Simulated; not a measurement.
# CH3Cl2Ga at 3 levels of theory: results, times and hardware

CH3Cl2Ga has 7 atoms, and is taken here as neutral and with spin multiplicity 3, which need not be its ground state. A run at the PBE0-D4/def2-TZVP level (171 basis functions) took 6.5 s, on 4 threads of an Arm Neoverse V2. Every run below took under ten seconds.

Neighbour distances: Ga–Cl 2.15 Å, Ga–C 1.94 Å, C–H 1.10 Å. Single points, computed with an electronic-structure code. Settings: def2-TZVP (171 functions); unrestricted; no search from other starts. Each one ran with 4 threads of an Arm Neoverse V2.

| Method | Energy (hartree) | Wall time | Notes |
| --- | --- | --- | --- |
| PBE-D4 | −2884.41281 | 3.2 s | started from an earlier run |
| r²SCAN-D4 | −2885.03598 | 7.5 s | started from an earlier run |
| PBE0-D4 | −2884.51878 | 6.5 s |  |

No ratio to PBE-D4 is drawn for r²SCAN-D4 or PBE0-D4, because of different settings or a start from an earlier run.

The PBE0-D4 run was launched with `dft run in.yaml --threads 4 --pin off --events-out ev --progress --plain --max-ram 3916MiB`.

Times are wall-clock times, each measured once on a host shared with other jobs, which makes it rough. The times of the program are those of a development build of December 2026. Results belong to these settings; their convergence is not shown here.
